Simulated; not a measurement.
# What PBE and PBE0 cost for Zn12H30Se12

Zn12H30Se12 has 54 atoms, and is taken here with a charge of −1 and with spin multiplicity 2. A run at the PBE0-D4/def2-SVP level (906 basis functions) finished in 28 s, on one NVIDIA H100 GPU and 11 threads of an AMD EPYC 7R13 (Zen 3). Every run below took under a minute.

Neighbour distances: Zn–Se 2.46 to 2.67 Å, Zn–Zn 2.63 Å, Se–H 1.48 to 1.50 Å, Zn–H 1.56 to 1.76 Å. No bond of normal length joins its 7 pieces, which come within 0.78 Å. Single points, computed with an electronic-structure code. Settings: def2-SVP (906 functions); unrestricted; no search from other starts; density fitting. Each run used one NVIDIA H100 GPU and 11 threads of an AMD EPYC 7R13 (Zen 3).

| Method | Energy (hartree) | Wall time | Notes |
| --- | --- | --- | --- |
| PBE-D4 | −50175.79823 | 15 s | started from an earlier run |
| HF | −50143.07016 | 32 s | started from an earlier run |
| PBE0-D4 | −50177.09408 | 28 s |  |

No ratio to PBE-D4 is drawn for PBE0-D4, since the runs differ in settings. The highest filled level lies above zero in at least one run, where the extra charge is then held only by the finite basis.

The PBE0-D4 run was launched with `dft run in.yaml --threads 11 --pin off --events-out ev --progress --plain --max-ram 174080MiB --backend cuda --devices 0, --max-vram 75GiB`.

Times are wall-clock times, each measured once on a host shared with other jobs, which makes it rough. The times of the program are those of a development build of December 2026. The results hold for the settings shown, and need not be converged.
